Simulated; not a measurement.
# Ga48AlN47: results and run times by method

The system is a supercell of composition Ga48AlN47 with a charge of −1 per cell. A run at the HSE06 level (96 atoms, 1×1×1 shifted k mesh) needed 92 s, on one NVIDIA H100 GPU and 4 threads of an AMD EPYC 7R13 (Zen 3), building on an earlier run. Every run below took under five minutes.

Cell: 96 atoms, edges of 11.150, 11.150 and 10.487 Å, angles of 90°, 90° and 120°, 11.76 Å³ per atom. Single points with forces, run with an electronic-structure code. Settings: a 1×1×1 shifted k mesh; spin-polarised; total moment held. Each run used one NVIDIA H100 GPU and 4 threads of an AMD EPYC 7R13 (Zen 3).
- PBE (plane waves to 420 eV with PAW (an earlier set); started from an earlier run): 2.6 s; gap 0.42 eV, largest force 0.017 eV/Å, net moment 1.00 μB
- r²SCAN (plane waves to 500 eV with PAW (an earlier set)): 4.7 s; gap 0.68 eV, largest force 0.098 eV/Å, net moment 1.00 μB
- HSE06 (plane waves to 420 eV with PAW (an earlier set); started from an earlier run; also populations, field gradients and analysis of states): 92 s; gap 1.12 eV, largest force 0.240 eV/Å, net moment 1.00 μB

No ratio to PBE is drawn for r²SCAN or HSE06, since the runs differ in settings. From PBE to HSE06 the gap goes from 0.42 to 1.12 eV.

Each time is the wall time of a single run on a host shared with other jobs, which makes it rough. Other jobs may have used the GPU too. The program was a development build of December 2026, and later builds may differ in speed. With spin, its times can include a search for a lower state. Gaps lie between the cell's highest filled and lowest empty level on the k mesh. Results belong to these settings; their convergence is not shown here.
